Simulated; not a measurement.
# Timings for C3H2Si: HF and r²SCAN

C3H2Si (SMILES C#C[Si]#C) has 6 atoms, and is taken here as neutral and with spin multiplicity 1. A run at the r²SCAN-D4/def2-SVP level (70 basis functions) finished in 1.6 s, on 2 threads of an Intel Xeon at 2.5 GHz (Skylake/Cascade Lake).

Neighbour distances: Si–C 1.70 to 1.83 Å, C–C 1.21 Å, C–H 1.05 to 1.09 Å. Single points, run with an electronic-structure code. Each one ran with 2 threads of an Intel Xeon at 2.5 GHz (Skylake/Cascade Lake).
- r²SCAN-D4 (def2-SVP, 70 functions; no search from other starts): 1.6 s; energy −404.50096 hartree
- HF (STO-3G, 26 functions): 0.23 s; energy −398.63046 hartree

No cost ratio is given, since the runs differ in settings.

The r²SCAN-D4/def2-SVP run was launched with `dft run input.yaml --threads 2 --pin off --max-ram 4350MiB --events-out events.jsonl --progress --plain --runs-dir runs`.

Times are wall-clock times, each measured once on a host shared with other jobs, which makes it rough. The program was a development build of December 2026, and later builds may differ in speed. Unless noted, its times include a search for a lower state from other starts. The results hold for the settings shown, and need not be converged.
